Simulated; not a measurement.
# Timings for CH3AlBrF: r²SCAN, CCSD(T) and more

CH3AlBrF (SMILES [F][AlH-]1[CH2][Br+]1) has 7 atoms, and is taken here as neutral and with spin multiplicity 1. A run at the CCSD(T)/def2-TZVP level (165 basis functions) needed 48 s, on 2 threads of an Intel Xeon Platinum 8259CL (Cascade Lake).

Neighbour distances include: Al–Br 2.66 Å, C–Br 2.01 Å, Al–F 1.67 Å, Al–C 1.95 Å. Single points, run with an electronic-structure code. Each run used 2 threads of an Intel Xeon Platinum 8259CL (Cascade Lake).
- PBE0 (def2-TZVPD, 204 functions; also forces): 9.6 s; energy −2955.92727 hartree, HOMO–LUMO gap 6.90 eV, dipole 2.47 D
- CCSD(T) (def2-TZVP, 165 functions; 16 frozen orbitals): 48 s; energy −2954.35506 hartree, correlation energy −0.82152 hartree

No cost ratio is given, since the runs differ in settings.

Another geometry was used too. Neighbour distances include: Al–Br 2.49 Å, C–Br 2.04 Å, Al–F 1.64 Å, Al–C 2.01 Å. Single point, run with an electronic-structure code. Settings: def2-SVP (93 functions); no search from other starts. r²SCAN-D4 took 2.0 s on 2 threads of an Intel Xeon Platinum 8259CL (Cascade Lake). Result: energy −2955.80990 hartree, HOMO–LUMO gap 5.44 eV.

The CCSD(T)/def2-TZVP run was launched with `dft run input.yaml --threads 2 --pin off --max-ram 4350MiB --events-out events.jsonl --progress --plain --runs-dir runs`.

Times are wall-clock times, each measured once on a host shared with other jobs, which makes it rough. The program was a development build of December 2026, and later builds may differ in speed. Unless noted, its times include a search for a lower state from other starts. The results hold for the settings shown, and need not be converged.
